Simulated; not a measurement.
# How long does HSE06 take for Mo31BiHS64?

The system is a supercell of composition Mo31BiHS64 with a charge of −1 per cell. A run at the HSE06 level (97 atoms, 1×1×1 shifted k mesh) took 2.7 min, on one NVIDIA H100 GPU and 4 threads of an AMD EPYC 7R13 (Zen 3), building on an earlier run. Every run below took under five minutes.

Cell: 97 atoms, edges of 12.489, 12.489 and 12.083 Å, angles of 90°, 90° and 120°, 16.83 Å³ per atom. Single points with forces, run with an electronic-structure code. Settings: spin-polarised; total moment held. Hardware for each run: one NVIDIA H100 GPU and 4 threads of an AMD EPYC 7R13 (Zen 3).

| Method | Basis | k mesh | Gap (eV) | Largest force (eV/Å) | Net moment (μB) | Wall time | Notes |
| --- | --- | --- | --- | --- | --- | --- | --- |
| PBE | PAW (an earlier set), 420 eV | 2×2×2 shifted | 0.16 | 0.105 | 1.00 | 44 s | started from an earlier run; also populations, field gradients and analysis of states |
| r²SCAN | PAW (an earlier set), 500 eV | 1×1×1 shifted | 0.32 | 0.370 | 1.00 | 8.5 s |  |
| HSE06 | PAW (an earlier set), 420 eV | 1×1×1 shifted | – | 0.604 | – | 2.7 min | started from an earlier run; also populations, field gradients and analysis of states |

No ratio to PBE is drawn for r²SCAN or HSE06, since the runs differ in settings. At one k point in this cell, the results of HSE06 may be off.

Each time is the wall time of a single run on a host shared with other jobs, which makes it rough. Other jobs may have used the GPU too. The times of the program are those of a development build of December 2026. With spin, its times can include a search for a lower state. Gaps lie between the cell's highest filled and lowest empty level on the k mesh. Results belong to these settings; their convergence is not shown here.
